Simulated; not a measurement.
# The cost of calculations on CdIn15P15

The system is a supercell of composition CdIn15P15 with a charge of −1 per cell. A run at the HSE06 level (31 atoms, 1×1×1 shifted k mesh) took 70 s, on 8 threads of an Intel Xeon 6975P-C (Granite Rapids), building on an earlier run.

Cell: 31 atoms, edges of 10.233 Å, angles of 109.5°, 26.61 Å³ per atom. Single points with forces, run with an electronic-structure code. Settings: a 1×1×1 shifted k mesh; spin-polarised; total moment held. Each run used 8 threads of an Intel Xeon 6975P-C (Granite Rapids).

| Method | Basis | Gap (eV) | Largest force (eV/Å) | Net moment (μB) | Wall time | Notes |
| --- | --- | --- | --- | --- | --- | --- |
| PBE | PAW (an earlier set), 550 eV | 0.23 | 0.018 | 1.00 | 8.0 s |  |
| r²SCAN | PAW (an earlier set), 500 eV | 0.51 | 0.150 | 1.00 | 13 s |  |
| HSE06 | PAW (an earlier set), 420 eV | – | 0.232 | – | 70 s | started from an earlier run; also populations, field gradients and analysis of states |

No ratio to PBE is drawn for r²SCAN or HSE06, since the runs differ in settings. At one k point in this cell, the results of HSE06 may be off.

The HSE06 run was launched with `dft run input.yaml --threads 8 --pin off --max-ram 18841MiB --backend cpu --events-out ev --progress --plain --runs-dir out`.

Each time is the wall time of a single run on a shared host, where other jobs can slow it. The times of the program are those of a development build of December 2026. With spin, its times can include a search for a lower state. Gaps lie between the cell's highest filled and lowest empty level on the k mesh. The 1×1×1 mesh is coarse, and a denser one would cost more. The results hold for the settings shown, and need not be converged.
